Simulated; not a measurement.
# C6H10Ti at 2 levels of theory: results, times and hardware

C6H10Ti has 17 atoms, and is taken here with a charge of −1 and with spin multiplicity 2. A run at the LC-ωPBE/def2-TZVPD level (360 basis functions) took 1.8 min, on 4 threads of an Arm Neoverse N1, building on an earlier run. Every run below took under five minutes.

Neighbour distances: Ti–C 2.33 to 2.34 Å, C–C 1.42 to 1.50 Å, Ti–H 1.72 Å, C–H 1.10 to 1.11 Å. Single points, computed with an electronic-structure code. Settings: def2-TZVPD (360 functions); unrestricted; no search from other starts. Each run used 4 threads of an Arm Neoverse N1.

| Method | Energy (hartree) | Wall time | Notes |
| --- | --- | --- | --- |
| PBE-D4 | −1083.65856 | 68 s |  |
| LC-ωPBE | −1083.83585 | 1.8 min | started from an earlier run |

No cost ratio is given, since the runs differ in settings. The highest filled level lies above zero in at least one run, where the extra charge is then held only by the finite basis.

The LC-ωPBE run was launched with `dft run in.yaml --threads 4 --pin off --events-out ev --progress --plain --max-ram 4787MiB`.

Times are wall-clock times, each measured once on a shared host, where other jobs can slow it. The times of the program are those of a development build of December 2026. Results belong to these settings; their convergence is not shown here.
